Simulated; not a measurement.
RbK at 2 levels of theory: results, times and hardware

The system is a crystal of composition RbK. A run at the r²SCAN level (2 atoms, 12×12×12 k mesh) finished in 25 s, on 1 thread of an Intel Xeon Platinum 8488C (Sapphire Rapids). Every run below took under a minute.

Starting cell: 2 atoms, space group R-3m, edges of 8.583 Å, angles of 32.7°, 82.28 Å³ per atom. Relaxation of cell and atoms, computed with an electronic-structure code. Settings: plane waves to 420 eV with PAW; a 12×12×12 k mesh; no spin polarisation. PBE took 48 s on 1 thread of an Intel Xeon Platinum 8488C (Sapphire Rapids). Result: relaxed volume 82.57 Å³/atom, no gap.

Another cell: 2 atoms, space group R-3m, edges of 8.440 Å, angles of 33.7°, 82.57 Å³ per atom. Single point with forces and stress, run with an electronic-structure code. Settings: plane waves to 500 eV with PAW; a 12×12×12 k mesh; no spin polarisation. r²SCAN took 25 s on 1 thread of an Intel Xeon Platinum 8488C (Sapphire Rapids). Result: no gap, pressure 0.1 GPa.

The r²SCAN run was launched with:
    dft run input.yaml --threads 1 --pin off --max-ram 2560MiB --backend cpu --events-out ev --progress --plain --runs-dir out

Each time is the wall time of a single run on a host shared with other jobs, which makes it rough. The program was a development build of December 2026, and later builds may differ in speed. The results hold for the settings shown, and need not be converged.
